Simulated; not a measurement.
# How long does HSE06 take for Sn8NO16?

The system is a supercell of composition Sn8NO16 with a charge of +1 per cell. A run at the HSE06 level (25 atoms, 1×1×1 shifted k mesh) finished in 13 s, on 8 threads of an AMD EPYC 7R43 (Zen 3), building on an earlier run. Every run below took under a minute.

Cell: 25 atoms, edges of 6.827, 6.827 and 6.476 Å, angles of 90°, 12.07 Å³ per atom. Single points with forces, computed with an electronic-structure code. Settings: a 1×1×1 shifted k mesh; no spin polarisation. Hardware for each run: 8 threads of an AMD EPYC 7R43 (Zen 3).

| Method | Basis | Gap (eV) | Largest force (eV/Å) | Wall time | Notes |
| --- | --- | --- | --- | --- | --- |
| PBE | PAW (an earlier set), 550 eV | 1.37 | 0.012 | 2.2 s |  |
| r²SCAN | PAW (an earlier set), 500 eV | 1.80 | 0.266 | 2.9 s |  |
| HSE06 | PAW (an earlier set), 420 eV | 2.83 | 0.761 | 13 s | started from an earlier run; also populations and analysis of states |

No ratio to PBE is drawn for r²SCAN or HSE06, since the runs differ in settings.

The HSE06 run was launched with `dft run input.yaml --threads 8 --pin off --max-ram 18841MiB --backend cpu --events-out ev --progress --plain --runs-dir out`.

Times are wall-clock times, each measured once on a shared host, where other jobs can slow it. The program was a development build of December 2026, and later builds may differ in speed. Gaps lie between the cell's highest filled and lowest empty level on the k mesh. The 1×1×1 mesh is coarse, and a denser one would cost more. Results belong to these settings; their convergence is not shown here.
